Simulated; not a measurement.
# How long does CCSD(T) take for C3H3BClNS?

C3H3BClNS (SMILES Bc1csc(Cl)n1) has 10 atoms, and is taken here as neutral and with spin multiplicity 1. A run at the CCSD(T)/def2-SVP level (121 basis functions) needed 15 s, on 2 threads of an Intel Xeon at 2.7 GHz. Every run below took under a minute.

Neighbour distances include: C–Cl 1.71 Å, C–S 1.71 to 1.75 Å, C–N 1.28 to 1.39 Å, C–C 1.38 Å. Single points, run with an electronic-structure code. Each one ran with 2 threads of an Intel Xeon at 2.7 GHz.

| Method | Basis | Energy (hartree) | Correlation energy (hartree) | Wall time | Notes |
| --- | --- | --- | --- | --- | --- |
| MP2 | def2-TZVPP (281 functions) | −1052.69669 | −1.12461 | 13 s | 15 frozen orbitals |
| CCSD(T) | def2-SVP (121 functions) | −1052.02687 | −0.97590 | 15 s | 15 frozen orbitals |

No cost ratio is given, since the runs differ in settings.

Another geometry was used too. Neighbour distances include: C–Cl 1.69 Å, C–S 1.71 to 1.77 Å, C–N 1.27 to 1.37 Å, C–C 1.38 Å. Single point, computed with an electronic-structure code. Settings: def2-SVP (121 functions); no search from other starts. r²SCAN-D4 took 2.5 s on 2 threads of an Intel Xeon at 2.7 GHz. Result: energy −1053.50325 hartree, HOMO–LUMO gap 3.83 eV.

The CCSD(T)/def2-SVP run was launched with `dft run input.yaml --threads 2 --pin off --max-ram 5220MiB --events-out events.jsonl --progress --plain --runs-dir runs`.

Each time is the wall time of a single run on a shared host, where other jobs can slow it. The program was a development build of December 2026, and later builds may differ in speed. Unless noted, its times include a search for a lower state from other starts. The results hold for the settings shown, and need not be converged.
